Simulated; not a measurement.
What HF and r²SCAN cost for C5H4N2S

C5H4N2S (SMILES C#Cc1nsnc1C) has 12 atoms, and is taken here as neutral and with spin multiplicity 1. A run at the r²SCAN-D4/def2-SVP level (136 basis functions) needed 2.1 s, on 4 threads of an Arm Neoverse V1. Every run below took under ten seconds.

Neighbour distances: N–S 1.62 to 1.63 Å, C–N 1.31 to 1.32 Å, C–C 1.20 to 1.48 Å, C–H 1.05 to 1.09 Å. Single points, run with an electronic-structure code. Hardware for each run: 4 threads of an Arm Neoverse V1.

Method     Basis                     Energy (hartree)  Wall time  Notes
r²SCAN-D4  def2-SVP (136 functions)  −700.00171        2.1 s      no search from other starts
HF         STO-3G (48 functions)     −689.89713        0.25 s

No cost ratio is given, since the runs differ in settings.

The r²SCAN-D4/def2-SVP run was launched with:
    dft run input.yaml --threads 4 --pin off --max-ram 7830MiB --events-out events.jsonl --progress --plain --runs-dir runs

Times are wall-clock times, each measured once on a shared host, where other jobs can slow it. The program was a development build of December 2026, and later builds may differ in speed. Unless noted, its times include a search for a lower state from other starts. The results hold for the settings shown, and need not be converged.
